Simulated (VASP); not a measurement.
# What PBE and r²SCAN cost for MnCl2

The system is a slab of composition MnCl2. A run at the r²SCAN level (3 atoms, 9×9×1 k mesh) finished in 20 min in VASP, with 1 MPI rank on an Intel Xeon 6975P-C (Granite Rapids).

Cell: 3 atoms, edges of 3.656, 3.656 and 20.912 Å, angles of 90°, 90° and 120°. Single points with forces, stress, bands on a path, populations and fields on a grid, computed with VASP 6.6.1. Settings: plane waves to 520 eV with PAW (Cl, Mn_pv); a 9×9×1 k mesh; spin-polarised. Each one ran with 1 MPI rank on an Intel Xeon 6975P-C (Granite Rapids).
- PBE-D3(BJ): 4.3 min; gap 1.72 eV, net moment 5.00 μB
- r²SCAN: 20 min; gap 2.88 eV, net moment 5.00 μB

No ratio is drawn from the two times, since the runs differ in settings. From PBE-D3(BJ) to r²SCAN the gap goes from 1.72 to 2.88 eV.

The r²SCAN run was launched with `mpirun -np 1 vasp_std > vasp.out`.

Each time is the wall time of a single run on a host shared with other jobs, which makes it rough. Gaps lie between the cell's highest filled and lowest empty level on the k mesh. The results hold for the settings shown, and need not be converged.
